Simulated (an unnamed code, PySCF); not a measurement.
# C3H2Cl2O2: results and run times by method

C3H2Cl2O2 (SMILES O=C(O)C=C(Cl)Cl) has 9 atoms, and is taken here as neutral and with spin multiplicity 1. A run at the CCSD(T)/def2-SVP level (116 basis functions) took 19 s in the unnamed code, on 2 threads of an Intel Xeon at 2.7 GHz.

Neighbour distances include: C–Cl 1.70 to 1.72 Å, C–O 1.20 to 1.34 Å, C–C 1.34 to 1.47 Å, O–H 0.97 Å. Single points, run with the unnamed code. Each one ran with 2 threads of an Intel Xeon at 2.7 GHz.
- MP2 (def2-TZVPP, 267 functions; 15 frozen orbitals): 14 s; energy −1184.91957 hartree, correlation energy −1.30998 hartree
- CCSD(T) (def2-SVP, 116 functions; 15 frozen orbitals): 19 s; energy −1184.06903 hartree, correlation energy −1.09280 hartree

No ratio is drawn from the two times, since the runs differ in settings.

Neighbour distances include: C–Cl 1.70 to 1.72 Å, C–O 1.20 to 1.34 Å, C–C 1.34 to 1.47 Å, O–H 0.97 Å. NMR calculation, run with PySCF 2.14.0 (with in-house routines). Settings: pcSseg-1 (143 functions); density fitting; PBE0. Result: mean C shielding 35.2 ppm, mean H shielding 25.32 ppm, HOMO–LUMO gap 6.07 eV.

Another geometry was used too. Neighbour distances include: C–Cl 1.70 to 1.71 Å, C–O 1.20 to 1.34 Å, C–C 1.34 to 1.47 Å, O–H 0.97 Å. Single point, computed with the unnamed code. Settings: def2-SVP (116 functions); no search from other starts. r²SCAN-D4 took 2.1 s on 2 threads of an Intel Xeon at 2.7 GHz. Result: energy −1185.67832 hartree.

The CCSD(T)/def2-SVP run was launched with `dft run input.yaml --threads 2 --pin off --max-ram 4350MiB --events-out events.jsonl --progress --plain --runs-dir runs`.

Each time is the wall time of a single run on a shared host, where other jobs can slow it. The times of the unnamed code are those of a development build of December 2026. Unless noted, its times include a search for a lower state from other starts. The results hold for the settings shown, and need not be converged.
